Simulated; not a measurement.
# What HF and r²SCAN cost for BSiHS

BSiHS has 4 atoms, and is taken here as neutral and with spin multiplicity 1. A run at the r²SCAN-D4/def2-SVP level (55 basis functions) needed 0.91 s, on 1 thread of an Intel Xeon 6975P-C (Granite Rapids). Every run below took under ten seconds.

Neighbour distances: B–S 1.61 Å, B–H 1.14 Å. No bond of normal length joins BHS and Si, which come within 2.81 Å. Single points, run with an electronic-structure code. Each one ran with 1 thread of an Intel Xeon 6975P-C (Granite Rapids).
- r²SCAN-D4 (def2-SVP, 55 functions; no search from other starts): 0.91 s; energy −712.66702 hartree
- HF (STO-3G, 24 functions): 0.18 s; energy −703.50595 hartree

No ratio is drawn from the two times, since the runs differ in settings.

The r²SCAN-D4/def2-SVP run was launched with `dft run input.yaml --threads 1 --pin off --max-ram 2610MiB --events-out events.jsonl --progress --plain --runs-dir runs`.

Each time is the wall time of a single run on a shared host, where other jobs can slow it. The program was a development build of December 2026, and later builds may differ in speed. Unless noted, its times include a search for a lower state from other starts. Results belong to these settings; their convergence is not shown here.
